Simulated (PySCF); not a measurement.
# The cost of calculations on C10H10O4

C10H10O4 (SMILES COc1cc(C=CC(=O)O)ccc1O) has 24 atoms, and is taken here as neutral and with spin multiplicity 1. An NMR calculation at the B3LYP/pcSseg-1 level (288 basis functions) finished in 1.8 min in PySCF, on 1 thread of an Intel Xeon Platinum 8259CL (Cascade Lake). Every run below took under five minutes.

Neighbour distances: C–O 1.21 to 1.41 Å, C–C 1.34 to 1.46 Å, O–H 0.97 Å, C–H 1.08 to 1.09 Å. NMR calculations, computed with PySCF 2.14.0 (with in-house routines). Settings: pcSseg-1 (288 functions); density fitting. Hardware for each run: 1 thread of an Intel Xeon Platinum 8259CL (Cascade Lake).

| Method | Mean C shielding (ppm) | Mean H shielding (ppm) | HOMO–LUMO gap (eV) | Wall time |
| --- | --- | --- | --- | --- |
| PBE | 54.3 | 25.68 | 2.75 | 3.3 min |
| B3LYP | 50.5 | 25.84 | 4.09 | 1.8 min |
| PBE0 | 56.4 | 25.66 | 4.44 | 1.7 min |

No ratio to PBE is drawn for B3LYP or PBE0, because of possibly different loads on the hosts.

Times are wall-clock times, each measured once on a host shared with other jobs, which makes it rough. Results belong to these settings; their convergence is not shown here.
